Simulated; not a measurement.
# La2Co2AlC at 2 levels of theory: results, times and hardware

The system is a crystal of composition La2Co2AlC. A run at the r²SCAN level (6 atoms, 8×8×4 k mesh) needed 43 s, on 1 thread of an Arm Neoverse V1.

Starting cell: 6 atoms, space group P4/mmm, edges of 3.692, 3.692 and 8.700 Å, angles of 90°, 19.76 Å³ per atom. Relaxation of cell and atoms, computed with an electronic-structure code. Settings: plane waves to 420 eV with PAW; an 8×8×4 k mesh; no spin polarisation. PBE took 1.9 min on 1 thread of an Arm Neoverse V1. Result: relaxed volume 19.97 Å³/atom, no gap.

Another cell: 6 atoms, space group P4/mmm, edges of 3.680, 3.680 and 8.848 Å, angles of 90°, 19.97 Å³ per atom. Single point with forces and stress, run with an electronic-structure code. Settings: plane waves to 500 eV with PAW; an 8×8×4 k mesh; no spin polarisation. r²SCAN took 43 s on 1 thread of an Arm Neoverse V1. Result: no gap, pressure −1.3 GPa, largest force 0.141 eV/Å.

The r²SCAN run was launched with `dft run input.yaml --threads 1 --pin off --max-ram 2560MiB --backend cpu --events-out ev --progress --plain --runs-dir out`.

Times are wall-clock times, each measured once on a host shared with other jobs, which makes it rough. The program was a development build of December 2026, and later builds may differ in speed. Results belong to these settings; their convergence is not shown here.
